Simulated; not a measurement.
# What HF and r²SCAN cost for CH7GeSi

CH7GeSi (SMILES C[SiH-][GeH3]) has 10 atoms, and is taken here with a charge of −1 and with spin multiplicity 1. A run at the r²SCAN-D4/def2-SVPD level (138 basis functions) took 2.6 s, on 2 threads of an Arm Neoverse V1. Every run below took under ten seconds.

Neighbour distances include: Ge–Si 2.35 Å, Si–C 1.93 Å, Ge–H 1.58 to 1.61 Å, Si–H 1.52 Å. Single points, computed with an electronic-structure code. Each run used 2 threads of an Arm Neoverse V1.

| Method | Basis | Energy (hartree) | Wall time | Notes |
| --- | --- | --- | --- | --- |
| r²SCAN-D4 | def2-SVPD (138 functions) | −2408.37119 | 2.6 s | no search from other starts |
| HF | STO-3G (39 functions) | −2378.65740 | 0.16 s |  |

No ratio is drawn from the two times, since the runs differ in settings.

The r²SCAN-D4/def2-SVPD run was launched with `dft run input.yaml --threads 2 --pin off --max-ram 4350MiB --events-out events.jsonl --progress --plain --runs-dir runs`.

Each time is the wall time of a single run on a host shared with other jobs, which makes it rough. The program was a development build of December 2026, and later builds may differ in speed. Unless noted, its times include a search for a lower state from other starts. The results hold for the settings shown, and need not be converged.
